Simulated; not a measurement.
# Co3Ge2 at 3 levels of theory: results, times and hardware

The system is a crystal of composition Co3Ge2. A relaxation of cell and atoms at the r²SCAN level (5 atoms, 12×12×8 k mesh) finished in 16 min, on 1 thread of an Arm Neoverse V1.

Starting cell: 5 atoms, space group P-6m2, edges of 3.902, 3.902 and 4.840 Å, angles of 90°, 90° and 120°, 12.77 Å³ per atom. Relaxations of cell and atoms, run with an electronic-structure code. Further output: populations. Settings: a 12×12×8 k mesh; spin-polarised.
- LDA (plane waves to 420 eV with PAW): 15 min on 1 thread of an Intel Xeon Platinum 8259CL (Cascade Lake); relaxed volume 12.06 Å³/atom, no gap, net moment 1.25 μB
- PBEsol (plane waves to 420 eV with PAW): 9.5 min on 1 thread of an Intel Xeon Platinum 8259CL (Cascade Lake); relaxed volume 12.46 Å³/atom, no gap, net moment 1.85 μB
- r²SCAN (plane waves to 500 eV with PAW): 16 min on 1 thread of an Arm Neoverse V1; relaxed volume 12.77 Å³/atom, no gap, net moment 2.95 μB

No ratio to LDA is drawn for r²SCAN, since the runs differ in hardware and settings.

The r²SCAN run was launched with `dft run input.yaml --threads 1 --pin off --max-ram 2560MiB --backend cpu --events-out ev --progress --plain --runs-dir out`.

Each time is the wall time of a single run on a shared host, where other jobs can slow it. The times of the program are those of a development build of December 2026. With spin, its times can include a search for a lower state. Some runs may not have reached the lowest state. Results belong to these settings; their convergence is not shown here.
